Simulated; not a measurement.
# Timings for CH5AlSiSn: HF and r²SCAN

CH5AlSiSn has 9 atoms, and is taken here as neutral and with spin multiplicity 1. A run at the r²SCAN-D4/def2-SVP level (101 basis functions) finished in 2.4 s, on 2 threads of an Arm Neoverse V1.

Neighbour distances include: Sn–Si 2.57 Å, Al–Sn 2.72 Å, Si–C 1.93 Å, Al–C 2.08 Å. Single points, run with an electronic-structure code. Each run used 2 threads of an Arm Neoverse V1.

| Method | Basis | Energy (hartree) | Wall time | Notes |
| --- | --- | --- | --- | --- |
| r²SCAN-D4 | def2-SVP (101 functions) | −787.05095 | 2.4 s | no search from other starts; core potential |
| HF | STO-3G (55 functions) | −6528.10412 | 0.64 s |  |

No cost ratio is given, since the runs differ in settings.

The r²SCAN-D4/def2-SVP run was launched with `dft run input.yaml --threads 2 --pin off --max-ram 4350MiB --events-out events.jsonl --progress --plain --runs-dir runs`.

Each time is the wall time of a single run on a shared host, where other jobs can slow it. The times of the program are those of a development build of December 2026. Unless noted, its times include a search for a lower state from other starts. Results belong to these settings; their convergence is not shown here.
